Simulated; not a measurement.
# How long does CCSD(T) take for BeCl2?

BeCl2 has 3 atoms, and is taken here as neutral and with spin multiplicity 5, which need not be its ground state. A run at the CCSD(T)/def2-TZVPP level (103 basis functions) needed 3.7 s, on 4 threads of an Arm Neoverse V1, building on an earlier run.

Neighbour distances: Cl–Cl 2.40 Å, Be–Cl 2.43 Å. Single points, run with an electronic-structure code. Settings: unrestricted; no search from other starts. Hardware for each run: 4 threads of an Arm Neoverse V1.

| Method | Basis | Energy (hartree) | Correlation energy (hartree) | Wall time | Notes |
| --- | --- | --- | --- | --- | --- |
| PBE-D4 | def2-TZVP (93 functions) | −934.51804 | – | 0.86 s | started from an earlier run |
| r²SCAN-D4 | def2-TZVP (93 functions) | −934.84859 | – | 2.2 s | started from an earlier run |
| HF | STO-3G (23 functions) | −923.35235 | – | 0.10 s |  |
| BHLYP-D4 | def2-TZVP (93 functions) | −934.89298 | – | 2.6 s | started from an earlier run |
| ωB97M-V | def2-TZVP (93 functions) | −934.82548 | – | 8.5 s | started from an earlier run |
| ωB97X-V | def2-TZVP (93 functions) | −934.74309 | – | 8.0 s | started from an earlier run |
| PBE-QIDH | def2-TZVP (93 functions) | −934.39272 | – | 2.0 s | 10 frozen orbitals; started from an earlier run |
| MP2 | def2-TZVP (93 functions) | −933.80729 | −0.37536 | 0.55 s | 10 frozen orbitals; started from an earlier run |
| RPA@PBE | def2-TZVP (93 functions) | −934.12400 | −0.75329 | 1.1 s | 10 frozen orbitals; started from an earlier run |
| CCSD(T) | def2-TZVPP (103 functions) | −933.88650 | −0.45445 | 3.7 s | 10 frozen orbitals; started from an earlier run |

No ratio to PBE-D4/def2-TZVP is drawn for the higher levels, because of different settings or a start from an earlier run. The T1 diagnostic reaches 0.046, so coupled cluster is less dependable here than usual.

The CCSD(T)/def2-TZVPP run was launched with `dft run in.yaml --threads 4 --pin off --events-out ev --progress --plain --max-ram 3916MiB`.

Each time is the wall time of a single run on a shared host, where other jobs can slow it. The program was a development build of December 2026, and later builds may differ in speed. Results belong to these settings; their convergence is not shown here.
